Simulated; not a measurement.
# Lu2AgIn: results and run times by method

The system is a crystal of composition Lu2AgIn. A relaxation of cell and atoms at the r²SCAN level (4 atoms, 12×12×12 k mesh) finished in 3.4 min, on 1 thread of an Arm Neoverse V1. Every run below took under five minutes.

Starting cell: 4 atoms, space group Fm-3m, edges of 5.104 Å, angles of 60°, 23.50 Å³ per atom. Relaxations of cell and atoms, run with an electronic-structure code. Settings: a 12×12×12 k mesh; no spin polarisation.
- PBE (plane waves to 420 eV with PAW): 50 s on 1 thread of an Intel Xeon 6975P-C (Granite Rapids); relaxed volume 24.13 Å³/atom, no gap
- r²SCAN (plane waves to 500 eV with PAW): 3.4 min on 1 thread of an Arm Neoverse V1; relaxed volume 23.55 Å³/atom, no gap

No cost ratio is given, since the runs differ in hardware and settings.

The r²SCAN run was launched with `dft run input.yaml --threads 1 --pin off --max-ram 2560MiB --backend cpu --events-out ev --progress --plain --runs-dir out`.

Times are wall-clock times, each measured once on a host shared with other jobs, which makes it rough. The program was a development build of December 2026, and later builds may differ in speed. The results hold for the settings shown, and need not be converged.
